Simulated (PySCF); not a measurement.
# HOBrCl at 2 levels of theory: results, times and hardware

HOBrCl has 4 atoms, and is taken here with a charge of −1 and with spin multiplicity 1. An NMR calculation at the PBE0/pcSseg-3 level (272 basis functions) finished in 29 s in PySCF, on 1 thread of an AMD EPYC 9R14 (Zen 4). Every run below took under a minute.

Neighbour distances: Br–Cl 2.55 Å, O–Br 1.97 Å, O–H 0.96 Å. TDDFT calculation with polarisability, computed with PySCF 2.14.0 (with in-house routines). Settings: def2-TZVPD (152 functions); density fitting. CAM-B3LYP (6 singlets and 2 triplets) took 9.4 s on 1 thread of an AMD EPYC 9R14 (Zen 4). Result: lowest singlet excitation 3.76 eV, HOMO–LUMO gap 7.22 eV.

The geometry is the same as above. NMR calculation with field gradients, computed with PySCF 2.14.0 (with in-house routines). Settings: pcSseg-3 (272 functions); density fitting. PBE0 took 29 s on 1 thread of an AMD EPYC 9R14 (Zen 4). Result: mean H shielding 31.44 ppm, HOMO–LUMO gap 5.27 eV.

Times are wall-clock times, each measured once on a shared host, where other jobs can slow it. The results hold for the settings shown, and need not be converged.
